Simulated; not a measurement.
# Timings for CH3Si2: HF and r²SCAN

CH3Si2 (SMILES [Si]=C[SiH2-]) has 6 atoms, and is taken here with a charge of −1 and with spin multiplicity 3, which need not be its ground state. A run at the r²SCAN-D4/def2-SVPD level (92 basis functions) needed 2.4 s, on 1 thread of an Intel Xeon 6975P-C (Granite Rapids). Every run below took under ten seconds.

Neighbour distances: Si–C 1.81 to 1.82 Å, Si–H 1.49 to 1.50 Å, C–H 1.11 Å. Single points, run with an electronic-structure code. Settings: unrestricted. Each run used 1 thread of an Intel Xeon 6975P-C (Granite Rapids).

| Method | Basis | Energy (hartree) | Wall time | Notes |
| --- | --- | --- | --- | --- |
| r²SCAN-D4 | def2-SVPD (92 functions) | −618.53197 | 2.4 s | no search from other starts |
| HF | STO-3G (26 functions) | −610.00190 | 0.22 s |  |

No cost ratio is given, since the runs differ in settings. The highest filled level lies above zero in at least one run, where the extra charge is then held only by the finite basis. ⟨S²⟩ of the unrestricted determinant reaches 2.36, against 2.00 for a pure spin state.

The r²SCAN-D4/def2-SVPD run was launched with `dft run input.yaml --threads 1 --pin off --max-ram 2610MiB --events-out events.jsonl --progress --plain --runs-dir runs`.

Times are wall-clock times, each measured once on a shared host, where other jobs can slow it. The program was a development build of December 2026, and later builds may differ in speed. Unless noted, its times include a search for a lower state from other starts. The results hold for the settings shown, and need not be converged.
